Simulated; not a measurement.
# Timings for SbAs2: PBE, RPA@PBE and more

SbAs2 has 3 atoms, and is taken here with a charge of +1 and with spin multiplicity 3, which need not be its ground state. A run at the RPA@PBE/def2-TZVP level (146 basis functions) finished in 4.6 s, on 4 threads of an Arm Neoverse V2, building on an earlier run. Every run below took under ten seconds.

Neighbour distances: Sb–As 2.63 to 2.90 Å, As–As 2.20 Å. Single points, computed with an electronic-structure code. Settings: unrestricted; no search from other starts. Each run used 4 threads of an Arm Neoverse V2.

| Method | Basis | Energy (hartree) | Correlation energy (hartree) | Wall time | Notes |
| --- | --- | --- | --- | --- | --- |
| LDA | def2-TZVP (146 functions) | −4704.81378 | – | 1.3 s | core potential; started from an earlier run |
| PBE-D4 | def2-TZVP (146 functions) | −4711.08455 | – | 2.6 s | core potential; started from an earlier run |
| r²SCAN-D4 | def2-TZVP (146 functions) | −4711.81957 | – | 7.5 s | core potential; started from an earlier run |
| HF | STO-3G (63 functions) | −10669.80398 | – | 0.75 s |  |
| B3LYP-D4 | def2-TZVP (146 functions) | −4711.91051 | – | 4.5 s | core potential; started from an earlier run |
| HSE06-D4 | def2-TZVP (146 functions) | −4711.21324 | – | 4.6 s | core potential; started from an earlier run |
| PBE0-D4 | def2-TZVP (146 functions) | −4711.21011 | – | 4.9 s | core potential; started from an earlier run |
| MP2 | def2-TZVP (146 functions) | −4708.21075 | −0.76895 | 3.8 s | 22 frozen orbitals; core potential; started from an earlier run |
| RPA@PBE | def2-TZVP (146 functions) | −4708.51265 | −1.14138 | 4.6 s | 22 frozen orbitals; core potential; started from an earlier run |

No ratio to PBE-D4/def2-TZVP is drawn for the higher levels, because of a start from an earlier run. ⟨S²⟩ of the unrestricted determinant reaches 2.67, against 2.00 for a pure spin state.

The RPA@PBE/def2-TZVP run was launched with `dft run in.yaml --threads 4 --pin off --events-out ev --progress --plain --max-ram 3916MiB`.

Each time is the wall time of a single run on a host shared with other jobs, which makes it rough. The program was a development build of December 2026, and later builds may differ in speed. The results hold for the settings shown, and need not be converged.
